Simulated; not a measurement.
SnSiHF2: results and run times by method

SnSiHF2 has 5 atoms, and is taken here with a charge of +1 and with spin multiplicity 1. A run at the r²SCAN-D4/def2-SVP level (77 basis functions) finished in 1.2 s, on 1 thread of an Intel Xeon 6975P-C (Granite Rapids). Every run below took under ten seconds.

Neighbour distances: Sn–Si 2.72 Å, Si–F 1.64 Å, F–H 0.95 Å. No bond of normal length joins SnSiF and HF, which come within 2.66 Å. Single points, run with an electronic-structure code. Each one ran with 1 thread of an Intel Xeon 6975P-C (Granite Rapids).

Method     Basis                    Energy (hartree)  HOMO–LUMO gap (eV)  Wall time  Notes
r²SCAN-D4  def2-SVP (77 functions)  −703.51155        0.40                1.2 s      no search from other starts; core potential
HF         STO-3G (47 functions)    −6445.31779       –                   0.40 s

No cost ratio is given, since the runs differ in settings.

The r²SCAN-D4/def2-SVP run was launched with:
    dft run input.yaml --threads 1 --pin off --max-ram 2610MiB --events-out events.jsonl --progress --plain --runs-dir runs

Each time is the wall time of a single run on a host shared with other jobs, which makes it rough. The program was a development build of December 2026, and later builds may differ in speed. Unless noted, its times include a search for a lower state from other starts. Results belong to these settings; their convergence is not shown here.
